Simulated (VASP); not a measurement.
# AlN (P6_3mc) in VASP: a series of runs

AlN is run at these levels: LDA, PBEsol, r2SCAN; tasks: vibrations by perturbation theory, elastic constants, band structure.

All numbers are computed with VASP 6.6.1; they aren't measurements. Logs are shortened: lines on timing, memory, paths and dates and some standing lists are left out, and cuts for length are marked.

### 1 The cell of the first run

It takes space group P6_3mc (No. 186, hexagonal). Conventional cell: a = 3.113 Å, b = 3.113 Å, c = 4.981 Å, α = 90.00°, β = 90.00°, γ = 120.00°. Al (site symmetry 3m) has 4 N at 1.89 Å within 2.5 Å. Within 2.5 Å of N (site symmetry 3m) lie 4 Al at 1.89 Å.

### 2 Vibrations by perturbation theory, LDA

INCAR

```
ALGO = Normal ; EDIFF = 1E-8
ENCUT = 520 ; GGA = CA
IBRION = 8 ; ISIF = 2
ISMEAR = 0 ; LASPH = T
LCHARG = F ; LEPSILON = T
LREAL = F ; LWAVE = F
NBANDS = 16 ; NELM = 60
NSW = 1 ; PREC = Accurate
SIGMA = 0.01
```

KPOINTS

```
k-points
0
Gamma
  7 7 5
```

POSCAR

```
AlN
1.0
    3.1130000000      0.0000000000      0.0000000000
   -1.5565000000      2.6959370820      0.0000000000
    0.0000000000      0.0000000000      4.9810000000
Al N
2 2
Direct
    0.6666666667      0.3333333333      0.5000000000
    0.3333333333      0.6666666667      0.0000000000
    0.6666666667      0.3333333333      0.8800000000
    0.3333333333      0.6666666667      0.3800000000
```

Potentials or basis: VASP PAW LDA potentials, release 64 (Al, N).

The run is started by

```
$ cat potpaw_LDA.64/Al/POTCAR potpaw_LDA.64/N/POTCAR > POTCAR
$ mpirun -np 1 vasp_std > vasp.out
```

OUTCAR:

```text
EDIFF = 1E-8
   ENCUT = 520
   GGA = CA
   IBRION = 8
   ISIF = 2
   ISMEAR = 0
   LASPH = T
   LEPSILON = T
   LREAL = F
   NELM = 60
   NSW = 1
   PREC = Accurate

 ion  position               nearest neighbor table
   1  0.667  0.333  0.500-   3 1.89   4 1.89   4 1.89   4 1.89   2 3.07   2 3.07   2 3.07   2 3.07
                             2 3.07   2 3.07
   2  0.333  0.667  0.000-   4 1.89   3 1.89   3 1.89   3 1.89   1 3.07   1 3.07   1 3.07   1 3.07
                             1 3.07   1 3.07
   3  0.667  0.333  0.880-   1 1.89   2 1.89   2 1.89   2 1.89
   4  0.333  0.667  0.380-   2 1.89   1 1.89   1 1.89   1 1.89

  LATTYP: Found a hexagonal cell.
 ALAT       =     3.1130000000
 C/A-ratio  =     1.6000642467

  Lattice vectors:

 A1 = (   3.1130000000,   0.0000000000,   0.0000000000)
 A2 = (  -1.5565000000,   2.6959370820,   0.0000000000)
 A3 = (   0.0000000000,   0.0000000000,   4.9810000000)

Analysis of symmetry for initial positions (statically):
=====================================================================
 Subroutine PRICEL returns:
 Original cell was already a primitive cell.

 Routine SETGRP: Setting up the symmetry group for a
 hexagonal supercell.

 Subroutine GETGRP returns: Found 12 space group operations
 (whereof  6 operations were pure point group operations)
 out of a pool of 24 trial point group operations.

The static configuration has the point symmetry C_3v.
 The point group associated with its full space group is C_6v.

Analysis of symmetry for dynamics (positions and initial velocities):
=====================================================================
 Subroutine PRICEL returns:
 Original cell was already a primitive cell.

 Routine SETGRP: Setting up the symmetry group for a
 hexagonal supercell.

 Subroutine GETGRP returns: Found 12 space group operations
 (whereof  6 operations were pure point group operations)
 out of a pool of 24 trial point group operations.

The dynamic configuration has the point symmetry C_3v.
 The point group associated with its full space group is C_6v.

 Subroutine INISYM returns: Found 12 space group operations
 (whereof  6 operations are pure point group operations),
 and found     1 'primitive' translations

----------------------------------------------------------------------------------------

                                     Primitive cell

  volume of cell :      41.8028

  direct lattice vectors                    reciprocal lattice vectors
     3.113000000  0.000000000  0.000000000     0.321233537  0.185464269  0.000000000
    -1.556500000  2.695937082  0.000000000     0.000000000  0.370928538  0.000000000
     0.000000000  0.000000000  4.981000000     0.000000000  0.000000000  0.200762899

  length of vectors
     3.113000000  3.113000000  4.981000000     0.370928538  0.370928538  0.200762899

  position of ions in fractional coordinates (direct lattice)
     0.666666667  0.333333333  0.500000000
     0.333333333  0.666666667  0.000000000
     0.666666667  0.333333333  0.880000000
     0.333333333  0.666666667  0.380000000

  ion indices of the primitive-cell ions
   primitive index   ion index
                 1           1
                 2           2
                 3           3
                 4           4

----------------------------------------------------------------------------------------

 KPOINTS: k-points

Automatic generation of k-mesh.
 Grid dimensions read from file:
 generate k-points for:    7    7    5

 Generating k-lattice:

  Cartesian coordinates                     Fractional coordinates (reciprocal lattice)
     0.045890505  0.026494896  0.000000000     0.142857143  0.000000000  0.000000000
     0.000000000  0.052989791  0.000000000     0.000000000  0.142857143  0.000000000
     0.000000000  0.000000000  0.040152580     0.000000000  0.000000000  0.200000000
[... 604 lines left out ...]
  free energy    TOTEN  =        -0.42901149 eV

  energy without entropy =       -0.42901149

------------------------ aborting loop because EDIFF is reached ----------------------------------------

--------------------------------------- Ionic step        2  -------------------------------------------

------------------------ aborting loop because EDIFF is reached ----------------------------------------

--------------------------------------- Ionic step        3  -------------------------------------------

------------------------ aborting loop because EDIFF is reached ----------------------------------------

 PIEZOELECTRIC TENSOR FIELD DIRECTION 3  (e Angst)
 -----------------------------------------------------------------------------
     0.68661  0.00000 -0.00000           (  0.00958  0.00000 -0.00000)
     0.00000  0.68661  0.00000           (  0.00000  0.00958  0.00000)
     0.00000  0.00000 -1.02878           ( -0.00000  0.00000 -0.01405)

 PIEZOELECTRIC TENSOR FIELD DIRECTION 3  (C/m^2)
[... 48 lines left out ...]
  y    -0.00000     0.00000     0.00000     0.00000     0.34214     0.00000
  z     0.26316     0.26316    -0.39430     0.00000     0.00000     0.00000

 BORN EFFECTIVE CHARGES (including local field effects) (in |e|, cummulative output)
 ---------------------------------------------------------------------------------
 ion    1
    1     2.51638     0.00000     0.00000
    2     0.00000     2.51638     0.00000
    3     0.00000     0.00000     2.66768
 ion    2
    1     2.51638    -0.00000     0.00000
    2    -0.00000     2.51638    -0.00000
    3     0.00000    -0.00000     2.66768
 ion    3
    1    -2.51638     0.00000     0.00000
    2     0.00000    -2.51638     0.00000
    3     0.00000     0.00000    -2.66768
 ion    4
    1    -2.51638     0.00000     0.00000
    2     0.00000    -2.51638     0.00000
    3     0.00000     0.00000    -2.66768

 INTERNAL STRAIN TENSOR FOR ION    4 for displacements in x,y,z  (eV/Angst):
          X           Y           Z          XY          YZ          ZX
  --------------------------------------------------------------------------------
  x    -0.00000     0.00000     0.00000    -9.79355    -0.00000     4.99375
  y    -9.79355     9.79355    -0.00000     0.00000     5.13802     0.00000
  z     5.19681     5.19681   -12.51294     0.00000     0.00000     0.00000

 SECOND DERIVATIVES (NOT SYMMETRIZED)
 ------------------------------------
               1X          1Y          1Z          2X          2Y          2Z          3X          3Y          3Z          4X          4Y          4Z
  1X   -15.162148    0.000000    0.000000    0.654876   -0.000000   -0.000000    1.494193    0.000000   -0.000000   13.013079    0.000000   -0.000000
  1Y     0.000000  -15.162148    0.000000    0.000000    0.654876    0.000000    0.000000    1.494193    0.000000   -0.000000   13.013079    0.000000
  1Z     0.000000   -0.000000  -21.582709    0.000000    0.000000    8.442778    0.000000   -0.000000    6.663122    0.000000   -0.000000    6.476808
  2X     0.654876   -0.000000    0.000000  -15.162148    0.000000    0.000000   13.013079    0.000000    0.000000    1.494193    0.000000    0.000000
  2Y     0.000000    0.654876    0.000000   -0.000000  -15.162148    0.000000   -0.000000   13.013079    0.000000    0.000000    1.494193    0.000000
  2Z     0.000000    0.000000    8.442778    0.000000    0.000000  -21.582709    0.000000    0.000000    6.476808   -0.000000    0.000000    6.663122
  3X     1.494883    0.000000   -0.000000   13.013733    0.000000    0.000000  -15.214095   -0.000000    0.000000    0.705479    0.000000    0.000000
  3Y    -0.000000    1.494883    0.000000    0.000000   13.013733    0.000000    0.000000  -15.214095    0.000000    0.000000    0.705479    0.000000
  3Z     0.000000    0.000000    6.645983   -0.000000    0.000000    6.488596   -0.000000    0.000000  -20.056946    0.000000    0.000000    6.922367
  4X    13.013733    0.000000   -0.000000    1.494883    0.000000    0.000000    0.705479    0.000000   -0.000000  -15.214095   -0.000000    0.000000
  4Y     0.000000   13.013733    0.000000   -0.000000    1.494883   -0.000000    0.000000    0.705479    0.000000    0.000000  -15.214095    0.000000
  4Z     0.000000   -0.000000    6.488596    0.000000    0.000000    6.645983   -0.000000    0.000000    6.922367    0.000000    0.000000  -20.056946

 Eigenvectors and eigenvalues of the dynamical matrix
 ----------------------------------------------------

   1 f  =   21.701885 THz   136.356965 2PiTHz  723.896961 cm-1    89.751744 meV
             X         Y         Z           dx          dy          dz
      1.556500  0.898646  2.490500     0.000000   -0.000000    0.007678
     -0.000000  1.797291  0.000000     0.000000   -0.000000   -0.007678
      1.556500  0.898646  4.383280    -0.000000    0.000000   -0.707065
     -0.000000  1.797291  1.892780    -0.000000    0.000000    0.707065
[... 71 lines left out ...]
  12 f/i=    0.001803 THz     0.011327 2PiTHz    0.060132 cm-1     0.007455 meV
             X         Y         Z           dx          dy          dz
      1.556500  0.898646  2.490500    -0.000000   -0.000000   -0.573703
     -0.000000  1.797291  0.000000    -0.000000   -0.000000   -0.573703
      1.556500  0.898646  4.383280    -0.000000   -0.000000   -0.413358
     -0.000000  1.797291  1.892780    -0.000000   -0.000000   -0.413358

--------------------------------------------------------------------------------------------------------

 MACROSCOPIC STATIC DIELECTRIC TENSOR IONIC CONTRIBUTION
 ------------------------------------------------------
           3.778666    -0.000000    -0.000000
          -0.000000     3.778666    -0.000000
          -0.000000    -0.000000     4.689788
 ------------------------------------------------------

 ELASTIC MODULI CONTR FROM IONIC RELAXATION (kBar)
 Direction    XX          YY          ZZ          XY          YZ          ZX
 --------------------------------------------------------------------------------
 XX        -625.1883    309.0227    380.6744     -0.0000     -0.0000     -0.0000
 YY         309.0227   -625.1883    380.6744      0.0000      0.0000      0.0000
 ZZ         380.6744    380.6744   -916.6906      0.0000     -0.0000     -0.0000
 XY          -0.0000      0.0000      0.0000   -467.1055      0.0000     -0.0000
 YZ          -0.0000      0.0000     -0.0000      0.0000   -125.5850      0.0000
 ZX          -0.0000      0.0000     -0.0000     -0.0000      0.0000   -130.0494
 --------------------------------------------------------------------------------

 PIEZOELECTRIC TENSOR IONIC CONTR  for field in x, y, z        (C/m^2)
          XX          YY          ZZ          XY          YZ          ZX
  --------------------------------------------------------------------------------
  x    -0.00000     0.00000    -0.00000    -0.00000     0.00000    -0.65962
  y    -0.00000     0.00000    -0.00000     0.00000    -0.64820     0.00000
  z    -0.81020    -0.81020     1.95101    -0.00000     0.00000     0.00000
```

It took 7.8 min on 1 thread of AMD EPYC 7R43 (Zen 3), shared host; peak memory 0.28 GiB.

Results:

- Electronic dielectric tensor (diagonal): 4.47, 4.47, 4.64
- Born charges (mean of the diagonal): Al +2.57; N -2.57 e
- Highest phonon frequency at Γ, LO-TO splitting left out: 724 cm⁻¹

Phonon frequencies in cm⁻¹ (negative: imaginary):
```csv
q point,frequencies
"(0.000, 0.000, 0.000)",0 0 0 238 238 550 623 642 642 654 654 724
```

Electronic dielectric tensor:
```
4.47 0.00 0.00
0.00 4.47 0.00
0.00 0.00 4.64
```

Born effective charge tensors (e):
atom 1, Al
```
2.52 0.00 0.00
0.00 2.52 0.00
0.00 0.00 2.67
```
atom 2, Al
```
2.52 0.00 0.00
0.00 2.52 0.00
0.00 0.00 2.67
```
atom 3, N
```
-2.52  0.00  0.00
 0.00 -2.52  0.00
 0.00  0.00 -2.67
```
atom 4, N
```
-2.52  0.00  0.00
 0.00 -2.52  0.00
 0.00  0.00 -2.67
```

Caveat: the cell stands under pressure or tension, which shifts response properties.

### 3 Elastic constants, LDA

INCAR

```
SYSTEM = AlN
  PREC = Accurate
  ENCUT = 600
  EDIFF = 1E-8
  ISMEAR = 0
  SIGMA = 0.01
  LREAL = .FALSE.
  LASPH = .TRUE.
  NELM = 100
  ALGO = Normal
  ISIF = 3
  LWAVE = .FALSE.
  LCHARG = .FALSE.
  NBANDS = 16
  IBRION = 6
  NFREE = 2
  POTIM = 0.015
  NSW = 1
```

KPOINTS

```
Automatic mesh
0
G
  7 7 5
  0 0 0
```

POSCAR is that of step 2.

Potentials or basis: VASP PAW LDA potentials, release 64 (Al, N).

The run is started by

```
$ cat potpaw_LDA.64/Al/POTCAR potpaw_LDA.64/N/POTCAR > POTCAR
$ mpirun -np 1 vasp_std > vasp.out
```

It took 20 min on 1 thread of AMD EPYC 9R45, shared host; peak memory 0.26 GiB.

The run converged. Its results:

- Voigt bulk modulus: 195 GPa
- Highest phonon frequency at Γ, LO-TO splitting left out: 724 cm⁻¹

Phonon frequencies in cm⁻¹ (negative: imaginary):
```tsv
q point	frequencies
(0.000, 0.000, 0.000)	0 0 0 238 238 550 623 642 642 654 654 724
```

Elastic tensor in Voigt notation (GPa, in the Cartesian axes of the cell as first typed):
```
377 125  96   0   0   0
125 377  96   0   0   0
 96  96 365   0   0   0
  0   0   0 113   0   0
  0   0   0   0 113   0
  0   0   0   0   0 126
```

Clamped-ion elastic tensor (GPa):
```
440  93  58   0   0   0
 93 440  58   0   0   0
 58  58 457   0   0   0
  0   0   0 127   0   0
  0   0   0   0 127   0
  0   0   0   0   0 174
```

Pressure term: the pressures along x, y and z are −4.7, −4.7 and −3.0 GPa, from the first "in kB" line of OUTCAR. By the convention of its IBRION = 6 tables, VASP leaves the pressure out of the nine constants of the upper-left block (C11, C12, …, C33). The slopes of stress against strain, which give the moduli and decide stability, include it. So each of those nine had the mean of the pressures along its two axes added, and the others, such as C44, are unchanged. For a stress that isn't hydrostatic this is approximate, and the constants may still be off by about 1.7 GPa. That makes C11 377 GPa in place of 381, and the Voigt bulk modulus 195 GPa in place of 199.

Caveat: the cell is under stress, which shifts elastic constants.

### 4 Elastic constants, PBEsol

INCAR

```
PREC     = Accurate       # precision mode
ENCUT    = 600            # plane-wave cutoff, eV
EDIFF    = 1E-8           # SCF threshold, eV
ISMEAR   = 0              # smearing method
SIGMA    = 0.01           # smearing width, eV
LREAL    = False          # projectors in reciprocal space
LASPH    = True           # aspherical terms in the spheres
NELM     = 80             # most SCF steps
ALGO     = Normal         # electronic algorithm
ISIF     = 3              # what is computed and relaxed
LWAVE    = False          # write WAVECAR
LCHARG   = True           # write CHGCAR
GGA      = PS             # functional
IBRION   = 6              # ionic algorithm
NFREE    = 2            
POTIM    = 0.015          # step
NSW      = 1              # ionic steps
```

KPOINTS

```
Automatic mesh
0
Gamma
  7 7 5
```

POSCAR is that of step 3.

Potentials or basis: VASP PAW PBE potentials, release 64 (Al, N).

The run is started by

```
$ cat potpaw_PBE.64/Al/POTCAR potpaw_PBE.64/N/POTCAR > POTCAR
$ mpirun -np 1 vasp_std > vasp.out
```

It took 4 min on 1 thread of Intel Xeon 6975P-C (Granite Rapids), shared host; peak memory 0.28 GiB.

It converged, with:

```
Voigt bulk modulus                                      : 203 GPa
Highest phonon frequency at Γ, LO-TO splitting left out : 726 cm⁻¹
```

Phonon frequencies in cm⁻¹ (negative: imaginary):
```tsv
q point	frequencies
(0.000, 0.000, 0.000)	0 0 0 233 233 551 627 649 649 659 659 726
```

Elastic tensor in Voigt notation (GPa, in the Cartesian axes of the cell as first typed):
```
379 136 107   0   0   0
136 379 107   0   0   0
107 107 366   0   0   0
  0   0   0 110   0   0
  0   0   0   0 110   0
  0   0   0   0   0 122
```

Clamped-ion elastic tensor (GPa):
```
450 101  64   0   0   0
101 450  64   0   0   0
 64  64 468   0   0   0
  0   0   0 125   0   0
  0   0   0   0 125   0
  0   0   0   0   0 174
```

Pressure term: here the pressures along x, y and z are −0.41, −0.41 and 1.1 GPa, so each of the nine constants of the upper-left block (C11, C12, …, C33) had the mean of the pressures along its two axes added. For a stress that isn't hydrostatic this is approximate, and the constants may still be off by about 1.5 GPa. That makes C11 379 GPa in place of 380.

Caveat: the PAW data sets were made with another functional, which shifts forces and pressure a little.

### 5 Band structure, r2SCAN

INCAR

```
METAGGA = R2SCAN
ISMEAR = 0
SIGMA = 0.03
LWAVE = False
LCHARG = False
NBANDS = 22
PREC = Accurate
LASPH = True
LREAL = False
ALGO = Normal
EDIFF = 1E-6
NELM = 120
GGA_COMPAT = False
ENCUT = 460
EFERMI = MIDGAP
LMIXTAU = True
```

KPOINTS

```
Automatic mesh
0
Gamma
  7 7 4
  0 0 0
```

KPOINTS_OPT

```
path GMKGALHA,LM,KH
12
line-mode
reciprocal
 0.0000000000  0.0000000000  0.0000000000  G
 0.5000000000  0.0000000000  0.0000000000  M

 0.5000000000  0.0000000000  0.0000000000  M
 0.3333333333  0.3333333333  0.0000000000  K

 0.3333333333  0.3333333333  0.0000000000  K
 0.0000000000  0.0000000000  0.0000000000  G

 0.0000000000  0.0000000000  0.0000000000  G
 0.0000000000  0.0000000000  0.5000000000  A

 0.0000000000  0.0000000000  0.5000000000  A
 0.5000000000  0.0000000000  0.5000000000  L

 0.5000000000  0.0000000000  0.5000000000  L
 0.3333333333  0.3333333333  0.5000000000  H

 0.3333333333  0.3333333333  0.5000000000  H
 0.0000000000  0.0000000000  0.5000000000  A

 0.5000000000  0.0000000000  0.5000000000  L
 0.5000000000  0.0000000000  0.0000000000  M

 0.3333333333  0.3333333333  0.0000000000  K
 0.3333333333  0.3333333333  0.5000000000  H
```

POSCAR is that of step 4.

The run is started by

```
$ cat potpaw_PBE.64/Al/POTCAR potpaw_PBE.64/N/POTCAR > POTCAR
$ mpirun -np 1 vasp_std > vasp.out
```

Wall time 1.8 min (1 thread of Intel Xeon 6975P-C (Granite Rapids), shared host); peak memory 0.16 GiB.

The run converged. Its results:

- Free energy: -38.4492 eV
- Pressure: -2.2 GPa
- Largest force: 0.125 eV/Å
- Band gap on the k mesh: 4.90 eV
- Band gap along the path: 4.90 eV

Forces in eV/Å, atoms in the order of the input:
```
Al   0.000  0.000 -0.125
Al   0.000  0.000 -0.125
N    0.000  0.000  0.125
N    0.000  0.000  0.125
```

Stress tensor (GPa, compression positive):
```
-2.77  0.00  0.00
 0.00 -2.77  0.00
 0.00  0.00 -0.95
```

Levels at the corners of the path, in eV from the valence-band top:
| point | band 4 | band 5 | band 6 | band 7 | band 8 | band 9 | band 10 | band 11 | band 12 | band 13 |
| --- | --- | --- | --- | --- | --- | --- | --- | --- | --- | --- |
| Γ | -0.85 | -0.85 | -0.19 | -0.19 | 0.00 | 4.90 | 7.50 | 11.60 | 12.02 | 12.02 |
| M | -4.18 | -3.37 | -2.11 | -1.76 | -0.67 | 6.46 | 6.55 | 9.04 | 11.26 | 11.70 |
| M | -4.18 | -3.37 | -2.11 | -1.76 | -0.67 | 6.46 | 6.55 | 9.04 | 11.26 | 11.70 |
| K | -3.76 | -3.76 | -2.47 | -2.39 | -2.39 | 5.69 | 9.16 | 10.58 | 10.58 | 12.60 |
| K | -3.76 | -3.76 | -2.47 | -2.39 | -2.39 | 5.69 | 9.16 | 10.58 | 10.58 | 12.60 |
| Γ | -0.85 | -0.85 | -0.19 | -0.19 | 0.00 | 4.90 | 7.50 | 11.60 | 12.02 | 12.02 |
| Γ | -0.85 | -0.85 | -0.19 | -0.19 | 0.00 | 4.90 | 7.50 | 11.60 | 12.02 | 12.02 |
| A | -3.35 | -0.53 | -0.53 | -0.53 | -0.53 | 7.22 | 7.22 | 11.31 | 11.31 | 12.33 |
| A | -3.35 | -0.53 | -0.53 | -0.53 | -0.53 | 7.22 | 7.22 | 11.31 | 11.31 | 12.33 |
| L | -5.62 | -1.47 | -1.47 | -1.37 | -1.37 | 6.00 | 6.00 | 10.16 | 10.16 | 12.92 |
| L | -5.62 | -1.47 | -1.47 | -1.37 | -1.37 | 6.00 | 6.00 | 10.16 | 10.16 | 12.92 |
| H | -4.84 | -3.87 | -3.87 | -0.79 | -0.79 | 8.16 | 8.16 | 8.66 | 8.66 | 13.06 |
| H | -4.84 | -3.87 | -3.87 | -0.79 | -0.79 | 8.16 | 8.16 | 8.66 | 8.66 | 13.06 |
| A | -3.35 | -0.53 | -0.53 | -0.53 | -0.53 | 7.22 | 7.22 | 11.31 | 11.31 | 12.33 |
| L | -5.62 | -1.47 | -1.47 | -1.37 | -1.37 | 6.00 | 6.00 | 10.16 | 10.16 | 12.92 |
| M | -4.18 | -3.37 | -2.11 | -1.76 | -0.67 | 6.46 | 6.55 | 9.04 | 11.26 | 11.70 |
| K | -3.76 | -3.76 | -2.47 | -2.39 | -2.39 | 5.69 | 9.16 | 10.58 | 10.58 | 12.60 |
| H | -4.84 | -3.87 | -3.87 | -0.79 | -0.79 | 8.16 | 8.16 | 8.66 | 8.66 | 13.06 |

Caveat: the cutoff is under 1.25 times the usual one of these potentials, so pressure, stress and relaxed cells hold a basis-set (Pulay) error; the PAW data sets were made with another functional, which shifts forces and pressure a little.
